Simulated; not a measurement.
How long does r²SCAN take for TiN3H6Br?

TiN3H6Br has 11 atoms, and is taken here as neutral and with spin multiplicity 1. A run at the r²SCAN-D4/def2-SVP level (135 basis functions) needed 7.8 s, on 2 threads of an Arm Neoverse N1. Every run below took under ten seconds.

Neighbour distances include: Ti–Br 2.44 Å, Ti–N 1.85 to 2.45 Å, N–N 1.41 to 1.42 Å, Ti–H 1.64 to 1.65 Å. Single points, computed with an electronic-structure code. Each run used 2 threads of an Arm Neoverse N1.

Method     Basis                     Energy (hartree)  HOMO–LUMO gap (eV)  Wall time  Notes
r²SCAN-D4  def2-SVP (135 functions)  −3590.80365       2.79                7.8 s      no search from other starts
HF         STO-3G (57 functions)     −3549.25120       –                   0.84 s

No ratio is drawn from the two times, since the runs differ in settings.

The r²SCAN-D4/def2-SVP run was launched with:
    dft run input.yaml --threads 2 --pin off --max-ram 6090MiB --events-out events.jsonl --progress --plain --runs-dir runs

Times are wall-clock times, each measured once on a host shared with other jobs, which makes it rough. The program was a development build of December 2026, and later builds may differ in speed. Unless noted, its times include a search for a lower state from other starts. Results belong to these settings; their convergence is not shown here.
